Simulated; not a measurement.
# RhAgO2 at 4 levels of theory: results, times and hardware

The system is a crystal of composition RhAgO2. A run at the HSE06 level (8 atoms, 6×6×2 k mesh) needed 2.8 min, on 4 threads of an Arm Neoverse N1. Every run below took under five minutes.

Cell: 8 atoms, space group P6_3/mmc, edges of 3.074, 3.074 and 12.458 Å, angles of 90°, 90° and 120°, 12.75 Å³ per atom. Single points with forces, stress and bands on a path, run with an electronic-structure code. Settings: no spin polarisation. Hardware for each run: 4 threads of an Arm Neoverse N1.

| Method | Basis | k mesh | Gap (eV) | Pressure (GPa) | Largest force (eV/Å) | Wall time | Notes |
| --- | --- | --- | --- | --- | --- | --- | --- |
| PBE | PAW, 420 eV | 12×12×2 | 0.51 | 4.5 | 0.025 | 11 s |  |
| r²SCAN | PAW, 500 eV | 12×12×2 | 0.91 | 0.0 | 0.002 | 15 s | also fields on a grid |
| HSE06 | PAW, 420 eV | 6×6×2 | 2.18 | −1.5 | 0.159 | 2.8 min |  |
| PBE0 | PAW, 420 eV | 6×6×2 | 2.91 | −1.4 | 0.134 | 2.8 min |  |

No ratio to PBE is drawn for r²SCAN, HSE06 or PBE0, since the runs differ in settings.

Starting cell: 8 atoms, space group P6_3/mmc, edges of 3.106, 3.106 and 12.569 Å, angles of 90°, 90° and 120°, 13.13 Å³ per atom. Relaxation of cell and atoms, run with an electronic-structure code. Settings: plane waves to 500 eV with PAW; a 12×12×2 k mesh; no spin polarisation. r²SCAN took 49 s on 4 threads of an Arm Neoverse N1. Result: relaxed volume 12.75 Å³/atom, gap 0.91 eV.

The HSE06 run was launched with `dft run input.yaml --threads 4 --pin off --max-ram 5529MiB --backend cpu --events-out ev --progress --plain --runs-dir out`.

Each time is the wall time of a single run on a host shared with other jobs, which makes it rough. The times of the program are those of a development build of December 2026. Gaps are read on the k mesh, which can miss the band edges. Results belong to these settings; their convergence is not shown here.
